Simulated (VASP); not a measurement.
Ga5AlSb6 at 3 levels of theory: results, times and hardware

The system is an interface cell of composition Ga5AlSb6. A run at the HSE06 level (12 atoms, 4×4×1 k mesh) finished in 62 min in VASP, with 1 MPI rank on an AMD EPYC (Zen 5).

Cell: 12 atoms, edges of 4.354, 4.354 and 18.210 Å, angles of 90°. Single points with forces and stress, run with VASP 6.6.1. Settings: no spin polarisation.

Method  Basis                       k mesh  Gap (eV)  Largest force (eV/Å)  Wall time  Hardware                      Notes
PBEsol  PAW (Al, Ga_d, Sb), 400 eV  6×6×1   0.13      0.027                 3.1 min    1 MPI rank, Intel Xeon        also fields on a grid
r²SCAN  PAW (Al, Ga_d, Sb), 440 eV  4×4×1   0.57      0.022                 9.4 min    1 MPI rank, Intel Xeon        also fields on a grid
HSE06   PAW (Al, Ga_d, Sb), 400 eV  4×4×1   0.95      0.051                 62 min     1 MPI rank, AMD EPYC (Zen 5)  PRECFOCK = Fast

No ratio to PBEsol is drawn for r²SCAN or HSE06, since the runs differ in hardware or settings. The times of r²SCAN and HSE06 include a first step with PBE, which took 2.4 min and 1.7 min.

Each step of the HSE06 run was launched with:
    mpirun -np 1 vasp_std > vasp.out

Times are wall-clock times, each measured once on a host shared with other jobs, which makes it rough. Gaps lie between the cell's highest filled and lowest empty level on the k mesh. Results belong to these settings; their convergence is not shown here.
